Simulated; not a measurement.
# C4H5FSSi: results and run times by method

C4H5FSSi (SMILES Fc1sccc1[SiH3]) has 12 atoms, and is taken here as neutral and with spin multiplicity 1. A run at the CCSD(T)/def2-SVP level (131 basis functions) needed 47 s, on 2 threads of an Intel Xeon at 2.5 GHz (Skylake/Cascade Lake). Every run below took under a minute.

Neighbour distances include: C–S 1.74 Å, Si–C 1.87 Å, C–F 1.33 Å, C–C 1.37 to 1.44 Å. Single points, computed with an electronic-structure code. Each run used 2 threads of an Intel Xeon at 2.5 GHz (Skylake/Cascade Lake).
- MP2 (def2-TZVPP, 309 functions; 15 frozen orbitals): 35 s; energy −941.54770 hartree, correlation energy −1.17511 hartree
- CCSD(T) (def2-SVP, 131 functions; 15 frozen orbitals): 47 s; energy −940.85505 hartree, correlation energy −1.02172 hartree

No ratio is drawn from the two times, since the runs differ in settings.

Another geometry was used too. Neighbour distances include: C–S 1.73 Å, Si–C 1.88 Å, C–F 1.34 Å, C–C 1.35 to 1.42 Å. Single point, run with an electronic-structure code. Settings: def2-SVP (131 functions); no search from other starts. r²SCAN-D4 took 9.4 s on 2 threads of an Intel Xeon at 2.5 GHz (Skylake/Cascade Lake). Result: energy −942.34174 hartree, HOMO–LUMO gap 4.66 eV.

The CCSD(T)/def2-SVP run was launched with `dft run input.yaml --threads 2 --pin off --max-ram 5220MiB --events-out events.jsonl --progress --plain --runs-dir runs`.

Times are wall-clock times, each measured once on a shared host, where other jobs can slow it. The program was a development build of December 2026, and later builds may differ in speed. Unless noted, its times include a search for a lower state from other starts. The results hold for the settings shown, and need not be converged.
